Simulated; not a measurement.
C3H6O2 at 8 levels of theory: results, times and hardware

C3H6O2 (SMILES C=C(O)CO) has 11 atoms, and is taken here as neutral and with spin multiplicity 1. A run at the CCSD(T)/def2-TZVPP level (239 basis functions) needed 2.0 min, on 4 threads of an Arm Neoverse V2.

Neighbour distances: C–O 1.35 to 1.42 Å, C–C 1.33 to 1.50 Å, O–H 0.96 to 0.97 Å, C–H 1.08 to 1.09 Å. Single points, computed with an electronic-structure code. Hardware for each run: 4 threads of an Arm Neoverse V2.

Method     Basis                       Energy (hartree)  Correlation energy (hartree)  HOMO–LUMO gap (eV)  Dipole (D)  Wall time  Notes
PBE-D4     def2-TZVPP (239 functions)  −268.15328        –                             4.88                1.64        2.1 s      also forces
r²SCAN-D4  def2-TZVPP (239 functions)  −268.31721        –                             5.43                1.68        3.6 s      also forces
PBE0-D4    def2-TZVPP (239 functions)  −268.16391        –                             7.05                –           1.9 s
ωB97M-V    def2-TZVPP (239 functions)  −268.35934        –                             10.97               1.73        8.0 s      also forces
ωB97X-V    def2-TZVPP (239 functions)  −268.37510        –                             11.44               –           5.5 s
B2PLYP     def2-TZVPP (239 functions)  −268.25564        –                             –                   –           4.2 s      5 frozen orbitals
MP2        def2-QZVPP (465 functions)  −267.96183        −1.04550                      –                   –           18 s       5 frozen orbitals
CCSD(T)    def2-TZVPP (239 functions)  −267.94736        −1.04339                      –                   –           2.0 min    5 frozen orbitals

With matching settings and hardware, r²SCAN-D4/def2-TZVPP took about 1.7 times as long as PBE-D4/def2-TZVPP, and ωB97M-V/def2-TZVPP about 3.9 times. No ratio to PBE-D4/def2-TZVPP is drawn for the other higher levels, since the runs differ in settings.

The CCSD(T)/def2-TZVPP run was launched with:
    dft run in.yaml --threads 4 --pin off --events-out ev --progress --plain --max-ram 10444MiB

Each time is the wall time of a single run on a host shared with other jobs, which makes it rough. The program was a development build of December 2026, and later builds may differ in speed. Unless noted, its times include a search for a lower state from other starts. The results hold for the settings shown, and need not be converged.
